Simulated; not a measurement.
How long does SC-NEVPT2 take for Si2H4?

Si2H4 has 6 atoms, and is taken here with a charge of +1 and with spin multiplicity 2. A run at the SC-NEVPT2(9,9)/cc-pVDZ level (56 basis functions) took 6.5 s, on 1 thread of an Arm Neoverse V2. Every run below took under a minute.

Neighbour distances: Si–Si 2.25 Å, Si–H 1.47 Å. Single points, run with an electronic-structure code. Settings: STO-3G (22 functions); unrestricted. Each one ran with 1 thread of an AMD EPYC 9R14 (Zen 4).

Method    Energy (hartree)  Correlation energy (hartree)  Wall time  Notes
BLYP      −574.28331        –                             1.4 s
PBE       −574.02440        –                             1.3 s
r²SCAN    −574.30859        –                             3.6 s
HF        −573.27935        –                             0.14 s
B3LYP     −574.36821        –                             1.5 s
HSE06     −574.10636        –                             1.8 s
PBE0      −574.11917        –                             1.6 s
B2PLYP    −574.07596        –                             1.9 s      10 frozen orbitals
MP2       −573.34216        −0.06281                      0.16 s     10 frozen orbitals
RPA@PBE   −573.42522        −0.16620                      1.7 s      10 frozen orbitals
CCSD(T)   −573.37500        −0.09565                      0.24 s     10 frozen orbitals
CCSDT     −573.37547        −0.09612                      0.68 s     10 frozen orbitals
CCSDT(Q)  −573.37550        −0.09615                      0.85 s     10 frozen orbitals
CCSDTQ    −573.37552        −0.09617                      21 s       10 frozen orbitals
full CI   −573.37551        –                             4.2 s      10 frozen orbitals

No ratio to PBE is drawn for the higher levels, because of different settings or searches for a lower state. CCSDTQ lies 0.52 millihartree below CCSD(T).

Another geometry was used too. Neighbour distances: Si–Si 2.39 Å, Si–H 1.49 to 1.52 Å. Single points, run with an electronic-structure code. Settings: cc-pVDZ (56 functions). Hardware for each run: 1 thread of an Arm Neoverse V2.

Method          Energy (hartree)  Wall time  Notes
PBE             −580.67266        2.0 s      unrestricted
SC-NEVPT2(9,9)  −579.98750        6.5 s      frozen core; restricted open-shell

No ratio is drawn from the two times, since the runs differ in settings.

The SC-NEVPT2(9,9)/cc-pVDZ run was launched with:
    dft run in.yaml --threads 1 --pin off --events-out ev --progress --plain --max-ram 2393MiB

Each time is the wall time of a single run on a host shared with other jobs, which makes it rough. The times of the program are those of a development build of December 2026. Unless noted, its times include a search for a lower state from other starts. Results belong to these settings; their convergence is not shown here.
